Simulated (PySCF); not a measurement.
# C4H22N2Si4: results and run times by method

C4H22N2Si4 (SMILES NCC([SiH3])[SiH3].NCC([SiH3])[SiH3]) has 32 atoms, and is taken here as neutral and with spin multiplicity 1. An NMR calculation at the PBE0/pcSseg-1 level (308 basis functions) finished in 2.7 min in PySCF, on 1 thread of an Arm Neoverse V1. Every run below took under five minutes.

Neighbour distances include: Si–C 1.89 to 1.91 Å, C–N 1.45 to 1.46 Å, C–C 1.52 Å, Si–H 1.46 to 1.47 Å. No bond of normal length joins C2H11NSi2 and C2H11NSi2, which come within 2.30 Å. NMR calculations, computed with PySCF 2.14.0 (with in-house routines). Settings: density fitting. Each run used 1 thread of an Arm Neoverse V1.

| Method | Basis | Mean C shielding (ppm) | Mean H shielding (ppm) | HOMO–LUMO gap (eV) | Wall time | Notes |
| --- | --- | --- | --- | --- | --- | --- |
| OPBE | def2-SVP (266 functions) | 171.0 | 28.79 | 5.47 | 2.1 min |  |
| PBE0 | pcSseg-1 (308 functions) | 160.2 | 28.72 | 7.32 | 2.7 min | also field gradients |

No ratio is drawn from the two times, since the runs differ in settings.

Times are wall-clock times, each measured once on a shared host, where other jobs can slow it. The results hold for the settings shown, and need not be converged.
